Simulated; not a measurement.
# C4H9NO: results and run times by method

C4H9NO (SMILES CNCCC=O) has 15 atoms, and is taken here as neutral and with spin multiplicity 1. A run at the CCSD(T)/def2-SVP level (129 basis functions) needed 9.3 s, on 4 threads of an Intel Xeon Platinum 8488C (Sapphire Rapids). Every run below took under ten seconds.

Neighbour distances include: C–O 1.21 Å, C–N 1.45 Å, C–C 1.50 to 1.52 Å, N–H 1.02 Å. Single points, computed with an electronic-structure code. Each one ran with 4 threads of an Intel Xeon Platinum 8488C (Sapphire Rapids).

| Method | Basis | Energy (hartree) | Correlation energy (hartree) | Wall time | Notes |
| --- | --- | --- | --- | --- | --- |
| MP2 | def2-TZVPP (312 functions) | −287.23391 | −1.12126 | 4.5 s | 6 frozen orbitals |
| CCSD(T) | def2-SVP (129 functions) | −286.78486 | −0.99839 | 9.3 s | 6 frozen orbitals |

No ratio is drawn from the two times, since the runs differ in settings.

Another geometry was used too. Neighbour distances include: C–O 1.20 Å, C–N 1.45 Å, C–C 1.50 to 1.53 Å, N–H 1.01 Å. Single point, computed with an electronic-structure code. Settings: def2-SVP (129 functions); no search from other starts. r²SCAN-D4 took 0.84 s on 4 threads of an Intel Xeon Platinum 8488C (Sapphire Rapids). Result: energy −287.40841 hartree.

The CCSD(T)/def2-SVP run was launched with `dft run input.yaml --threads 4 --pin off --max-ram 8700MiB --events-out events.jsonl --progress --plain --runs-dir runs`.

Each time is the wall time of a single run on a shared host, where other jobs can slow it. The program was a development build of December 2026, and later builds may differ in speed. Unless noted, its times include a search for a lower state from other starts. Results belong to these settings; their convergence is not shown here.
